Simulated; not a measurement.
# Be4O4 at 5 levels of theory: results, times and hardware

Be4O4 has 8 atoms, and is taken here as neutral and with spin multiplicity 1. A run at the PBE0-D4/def2-TZVP level (200 basis functions) took 3.1 s, on 4 threads of an Arm Neoverse V1, building on an earlier run. Every run below took under ten seconds.

Neighbour distances: Be–O 1.38 to 1.58 Å, Be–Be 2.23 Å. Single points, computed with an electronic-structure code. Settings: def2-TZVP (200 functions); no search from other starts; started from an earlier run. Each run used 4 threads of an Arm Neoverse V1.
- LDA: 1.1 s; energy −357.24779 hartree, HOMO–LUMO gap 0.01 eV
- PBE-D4 (also forces): 2.3 s; energy −359.75642 hartree, HOMO–LUMO gap 0.01 eV, dipole 2.98 D
- r²SCAN-D4: 4.3 s; energy −359.98864 hartree, HOMO–LUMO gap 0.01 eV
- BHLYP-D4: 5.0 s; energy −359.95729 hartree, HOMO–LUMO gap 1.10 eV
- PBE0-D4: 3.1 s; energy −359.71265 hartree, HOMO–LUMO gap 0.55 eV

No ratio to PBE-D4 is drawn for r²SCAN-D4, BHLYP-D4 or PBE0-D4, since the runs differ in settings.

The PBE0-D4 run was launched with `dft run in.yaml --threads 4 --pin off --events-out ev --progress --plain --max-ram 3916MiB`.

Times are wall-clock times, each measured once on a shared host, where other jobs can slow it. The times of the program are those of a development build of December 2026. The results hold for the settings shown, and need not be converged.
